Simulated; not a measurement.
# How long does r²SCAN take for CHCl2Si?

CHCl2Si (SMILES [Si]C(Cl)Cl) has 5 atoms, and is taken here as neutral and with spin multiplicity 2. A run at the r²SCAN-D4/def2-SVP level (73 basis functions) finished in 2.7 s, on 2 threads of an Intel Xeon Platinum 8259CL (Cascade Lake). Every run below took under ten seconds.

Neighbour distances: C–Cl 1.79 to 1.80 Å, Si–C 1.98 Å, C–H 1.09 Å. Single points, computed with an electronic-structure code. Settings: unrestricted. Each one ran with 2 threads of an Intel Xeon Platinum 8259CL (Cascade Lake).

| Method | Basis | Energy (hartree) | Wall time | Notes |
| --- | --- | --- | --- | --- |
| r²SCAN-D4 | def2-SVP (73 functions) | −1247.98482 | 2.7 s | no search from other starts |
| HF | STO-3G (33 functions) | −1232.66611 | 0.71 s |  |

No cost ratio is given, since the runs differ in settings.

The r²SCAN-D4/def2-SVP run was launched with `dft run input.yaml --threads 2 --pin off --max-ram 4350MiB --events-out events.jsonl --progress --plain --runs-dir runs`.

Times are wall-clock times, each measured once on a host shared with other jobs, which makes it rough. The times of the program are those of a development build of December 2026. Unless noted, its times include a search for a lower state from other starts. The results hold for the settings shown, and need not be converged.
